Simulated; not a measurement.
# AlSnH3OBr: results and run times by method

AlSnH3OBr (SMILES [AlH3-][O+]=[Sn][Br]) has 7 atoms, and is taken here as neutral and with spin multiplicity 2. A run at the r²SCAN-D4/def2-SVP level (105 basis functions) needed 4.8 s, on 2 threads of an Arm Neoverse V2. Every run below took under ten seconds.

Neighbour distances: Sn–Br 2.51 Å, Sn–O 2.04 Å, Al–O 1.67 Å, Al–H 1.60 Å. Single points, computed with an electronic-structure code. Settings: unrestricted. Hardware for each run: 2 threads of an Arm Neoverse V2.
- r²SCAN-D4 (def2-SVP, 105 functions; no search from other starts; core potential): 4.8 s; energy −3107.49210 hartree
- HF (STO-3G, 62 functions): 9.3 s; energy −8822.57383 hartree

No ratio is drawn from the two times, since the runs differ in settings.

The r²SCAN-D4/def2-SVP run was launched with `dft run input.yaml --threads 2 --pin off --max-ram 4350MiB --events-out events.jsonl --progress --plain --runs-dir runs`.

Times are wall-clock times, each measured once on a shared host, where other jobs can slow it. The times of the program are those of a development build of December 2026. Unless noted, its times include a search for a lower state from other starts. The results hold for the settings shown, and need not be converged.
